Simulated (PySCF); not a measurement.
# C6H12F2 at 3 levels of theory: results, times and hardware

C6H12F2 (SMILES CC(C)(C)C(C)(F)F) has 20 atoms, and is taken here as neutral and with spin multiplicity 1. An NMR calculation at the PBE0/pcSseg-1 level (196 basis functions) needed 31 s in PySCF, on 1 thread of an Intel Xeon Platinum 8488C (Sapphire Rapids).

Neighbour distances: C–F 1.37 Å, C–C 1.51 to 1.54 Å, C–H 1.10 Å. NMR calculations, computed with PySCF 2.14.0 (with in-house routines). Settings: pcSseg-1 (196 functions); density fitting; continuum solvent, chloroform. Each run used 1 thread of an Intel Xeon Platinum 8488C (Sapphire Rapids).
- PBE0: 31 s; mean C shielding 140.8 ppm, mean H shielding 30.09 ppm, HOMO–LUMO gap 10.36 eV
- WP04: 30 s; mean C shielding 126.4 ppm, mean H shielding 30.35 ppm, HOMO–LUMO gap 10.14 eV
- ωB97X-D: 39 s; mean C shielding 140.6 ppm, mean H shielding 30.19 ppm, HOMO–LUMO gap 14.08 eV

Each time is the wall time of a single run on a host shared with other jobs, which makes it rough. Results belong to these settings; their convergence is not shown here.
